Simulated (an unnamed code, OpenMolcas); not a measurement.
How long does B3LYP take for C3H9BO3?

C3H9BO3 (SMILES COB(OC)OC) has 16 atoms, and is taken here as neutral and with spin multiplicity 3, which need not be its ground state. A run at the B3LYP/6-31G* level (123 basis functions) needed 88 s in the unnamed code, on 1 thread of an Arm Neoverse V2.

Neighbour distances: C–O 1.41 Å, B–O 1.36 Å, C–H 1.09 Å. Single points, run with OpenMolcas 26.06. Settings: 6-31G* (116 functions); unrestricted. Each one ran with 1 thread of an Arm Neoverse V1.

Method  Energy (hartree)  Dipole (D)
PBE     −369.63856        3.83
revPBE  −369.96290        3.82
TPSS    −370.14162        3.81
HF      −367.91602        5.09

With matching settings and hardware, TPSS took about as long as PBE.

The geometry is the same as above. Single point, run with the unnamed code. Settings: 6-31G* (123 functions); unrestricted. B3LYP took 88 s on 1 thread of an Arm Neoverse V2. Result: energy −370.08591 hartree.

The B3LYP run was launched with:
    dft run run.yaml --threads 1 --pin off --max-ram 3480MiB --events-out events.jsonl --progress --plain --runs-dir runs

Each time is the wall time of a single run on a shared host, where other jobs can slow it. The unnamed code was a development build of December 2026, and later builds may differ in speed. Unless noted, its times include a search for a lower state from other starts. Results belong to these settings; their convergence is not shown here.
